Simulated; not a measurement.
# CoZn3O4: results and run times by method

The system is a crystal of composition CoZn3O4. A run at the r²SCAN level (16 atoms, 6×6×6 k mesh) finished in 1.8 min, on 8 threads of an Arm Neoverse V2. Every run below took under five minutes.

Cell: 16 atoms, space group Cmc2_1, edges of 5.291, 6.567 and 6.566 Å, angles of 120°, 90° and 90°, 12.35 Å³ per atom. Single points with forces, stress, bands on a path and populations, computed with an electronic-structure code. Settings: a 6×6×6 k mesh; spin-polarised. Each one ran with 8 threads of an Arm Neoverse V2.
- PBE+U (plane waves to 420 eV with PAW; U = 3.32 eV on Co): 3.4 min; gap 0.62 eV, pressure 0.0 GPa, net moment 6.00 μB
- r²SCAN (plane waves to 500 eV with PAW): 1.8 min; no gap, pressure −6.1 GPa, net moment 6.01 μB

No ratio is drawn from the two times, since the runs differ in settings.

The r²SCAN run was launched with `dft run input.yaml --threads 8 --pin off --max-ram 22528MiB --backend cpu --events-out ev --progress --plain --runs-dir out`.

Times are wall-clock times, each measured once on a host shared with other jobs, which makes it rough. The program was a development build of December 2026, and later builds may differ in speed. With spin, its times can include a search for a lower state. Gaps are read on the k mesh, which can miss the band edges. Some runs may not have reached the lowest state. The results hold for the settings shown, and need not be converged.
